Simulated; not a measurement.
# How long does r²SCAN take for C3H7N3OSi?

C3H7N3OSi (SMILES COc1ncnn1[SiH3]) has 15 atoms, and is taken here as neutral and with spin multiplicity 1. A run at the r²SCAN-D4/def2-SVP level (151 basis functions) took 1.2 s, on 4 threads of an Intel Xeon Platinum 8375C (Ice Lake).

Neighbour distances include: Si–N 1.75 Å, C–O 1.33 to 1.42 Å, N–N 1.36 Å, C–N 1.30 to 1.36 Å. Single points, run with an electronic-structure code. Hardware for each run: 4 threads of an Intel Xeon Platinum 8375C (Ice Lake).
- r²SCAN-D4 (def2-SVP, 151 functions; no search from other starts): 1.2 s; energy −646.91675 hartree
- HF (STO-3G, 51 functions): 0.22 s; energy −636.97609 hartree

No ratio is drawn from the two times, since the runs differ in settings.

The r²SCAN-D4/def2-SVP run was launched with `dft run input.yaml --threads 4 --pin off --max-ram 7830MiB --events-out events.jsonl --progress --plain --runs-dir runs`.

Times are wall-clock times, each measured once on a host shared with other jobs, which makes it rough. The times of the program are those of a development build of December 2026. Unless noted, its times include a search for a lower state from other starts. Results belong to these settings; their convergence is not shown here.
